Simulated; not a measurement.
C2H6BBr at 3 levels of theory: results, times and hardware

C2H6BBr has 10 atoms, and is taken here as neutral and with spin multiplicity 3, which need not be its ground state. A run at the PBE0-D4/def2-TZVP level (177 basis functions) needed 4.6 s, on 4 threads of an Arm Neoverse V2. Every run below took under ten seconds.

Neighbour distances: B–Br 1.93 Å, B–C 1.56 Å, C–H 1.10 to 1.11 Å. Single points, run with an electronic-structure code. Settings: def2-TZVP (177 functions); unrestricted; no search from other starts. Each run used 4 threads of an Arm Neoverse V2.

Method     Energy (hartree)  Wall time  Notes
PBE-D4     −2678.19987       2.7 s      started from an earlier run
r²SCAN-D4  −2678.65520       7.0 s      started from an earlier run
PBE0-D4    −2678.30139       4.6 s

No ratio to PBE-D4 is drawn for r²SCAN-D4 or PBE0-D4, because of different settings or a start from an earlier run.

The PBE0-D4 run was launched with:
    dft run in.yaml --threads 4 --pin off --events-out ev --progress --plain --max-ram 3916MiB

Times are wall-clock times, each measured once on a shared host, where other jobs can slow it. The program was a development build of December 2026, and later builds may differ in speed. Results belong to these settings; their convergence is not shown here.
